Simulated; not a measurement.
# What r²SCAN and CCSD(T) cost for CFO2S

CFO2S (SMILES O=C(F)O[S]) has 5 atoms, and is taken here as neutral and with spin multiplicity 2. A run at the CCSD(T)/def2-SVP level (74 basis functions) needed 14 s, on 1 thread of an Arm Neoverse V2.

Neighbour distances: S–O 1.66 Å, C–F 1.32 Å, C–O 1.18 to 1.35 Å. Single points, run with an electronic-structure code. Settings: unrestricted. Each run used 1 thread of an Arm Neoverse V2.
- MP2 (def2-TZVPP, 166 functions; 9 frozen orbitals): 14 s; energy −685.65457 hartree, correlation energy −0.99406 hartree
- CCSD(T) (def2-SVP, 74 functions; 9 frozen orbitals): 14 s; energy −684.97426 hartree, correlation energy −0.81124 hartree

No cost ratio is given, since the runs differ in settings.

Another geometry was used too. Neighbour distances: S–O 1.66 Å, C–F 1.34 Å, C–O 1.17 to 1.32 Å. Single point, run with an electronic-structure code. Settings: def2-SVP (74 functions); unrestricted; no search from other starts. r²SCAN-D4 took 3.6 s on 1 thread of an Arm Neoverse V2. Result: energy −686.02528 hartree.

The CCSD(T)/def2-SVP run was launched with `dft run input.yaml --threads 1 --pin off --max-ram 2610MiB --events-out events.jsonl --progress --plain --runs-dir runs`.

Times are wall-clock times, each measured once on a host shared with other jobs, which makes it rough. The times of the program are those of a development build of December 2026. Unless noted, its times include a search for a lower state from other starts. The results hold for the settings shown, and need not be converged.
